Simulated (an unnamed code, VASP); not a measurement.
# What PBE and HSE06 cost for LiPtN

The system is a crystal of composition LiPtN. A run at the HSE06-D3(BJ) level (3 atoms, 4×4×4 k mesh) finished in 9.0 min in VASP, with 1 MPI rank on an AMD EPYC 7R43 (Zen 3).

Cell: 3 atoms, space group P-6m2, edges of 3.777, 3.777 and 3.703 Å, angles of 90°, 90° and 120°, 15.25 Å³ per atom. Single points with forces and stress, computed with VASP 6.6.1. Settings: no spin polarisation.

| Method | Basis | k mesh | Gap (eV) | Pressure (GPa) | Wall time | Hardware | Notes |
| --- | --- | --- | --- | --- | --- | --- | --- |
| PBE | PAW (Li_sv, N, Pt), 520 eV | 8×8×7 | none | – | 15 s | 1 MPI rank, Intel Xeon 6975P-C (Granite Rapids) | also fields on a grid |
| r²SCAN | PAW (Li_sv, N, Pt), 830 eV | 8×8×7 | none | −3.7 | 2.9 min | 1 MPI rank, AMD EPYC 7R13 (Zen 3) |  |
| HF | PAW (Li_sv, N, Pt), 650 eV | 4×4×4 | none | −2.4 | 16 min | 1 MPI rank, AMD EPYC 7R43 (Zen 3) |  |
| HSE06-D3(BJ) | PAW (Li_sv, N, Pt), 650 eV | 4×4×4 | none | −6.6 | 9.0 min | 1 MPI rank, AMD EPYC 7R43 (Zen 3) | also fields on a grid |

No ratio to PBE is drawn for r²SCAN or HSE06-D3(BJ), since the runs differ in hardware and settings. The times of r²SCAN, HF and HSE06-D3(BJ) include a first step with PBE, which took 34 s, 8.7 s and 9.3 s. A busy host probably lengthened the runs of HF and HSE06-D3(BJ).

The cell is the same as above. Single points with forces and stress, run with the unnamed code. Settings: plane waves to 420 eV with PAW; no spin polarisation.

| Method | k mesh | Gap (eV) | Pressure (GPa) | Hardware | Notes |
| --- | --- | --- | --- | --- | --- |
| PBE | 8×8×7 | none | −1.0 | 2 threads, Intel Xeon at 2.5 GHz (Skylake/Cascade Lake) | also fields on a grid |
| HF | 4×4×4 | none | −2.0 | 2 threads, Intel Xeon Platinum 8259CL (Cascade Lake) | also DOS |
| HSE06-D3(BJ) | 4×4×4 | none | −6.6 | 2 threads, Intel Xeon Platinum 8259CL (Cascade Lake) | also fields on a grid |

No ratio to PBE is drawn for HSE06-D3(BJ), since the runs differ in hardware and settings.

Each step of the HSE06-D3(BJ) (VASP) run was launched with `mpirun -np 1 vasp_std > vasp.out`.

Times are wall-clock times, each measured once on a host shared with other jobs, which makes it rough. The unnamed code was a development build of December 2026. The 4×4×4 mesh is coarse, and a denser one would cost more. Results belong to these settings; their convergence is not shown here.
